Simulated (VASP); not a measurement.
# How long does r²SCAN take for Lu2B2O7?

The system is a crystal of composition Lu2B2O7. A run at the r²SCAN level (11 atoms, 5×5×6 k mesh) took 37 min in VASP, with 1 MPI rank on an AMD EPYC (Zen 5).

Starting cell: 11 atoms, space group C2/m, edges of 5.296, 5.296 and 4.486 Å, angles of 82.7°, 82.7° and 105.1°, 10.80 Å³ per atom. Relaxation of the atoms, run with VASP 6.6.1. Settings: plane waves to 520 eV with PAW (B, Lu, O); a 4×4×4 k mesh; no spin polarisation. PBE took 40 min with 1 MPI rank on an Intel Xeon (Emerald Rapids). Result: no gap.

Another cell: 11 atoms, space group C2/m, edges of 5.362, 5.362 and 4.541 Å, angles of 82.7°, 82.7° and 105.1°, 11.20 Å³ per atom. Single point with forces and stress, computed with VASP 6.6.1. Settings: plane waves to 660 eV with PAW (B, Lu, O); a 5×5×6 k mesh; no spin polarisation. r²SCAN took 37 min with 1 MPI rank on an AMD EPYC (Zen 5). Result: no gap, pressure −5.9 GPa, largest force 4.002 eV/Å.

The forces show that the atoms are well away from equilibrium. The time of r²SCAN includes a first step with PBE, which took 11 min.

Each step of the r²SCAN run was launched with `mpirun -np 1 vasp_std > vasp.out`.

Times are wall-clock times, each measured once on a shared host, where other jobs can slow it. The results hold for the settings shown, and need not be converged.
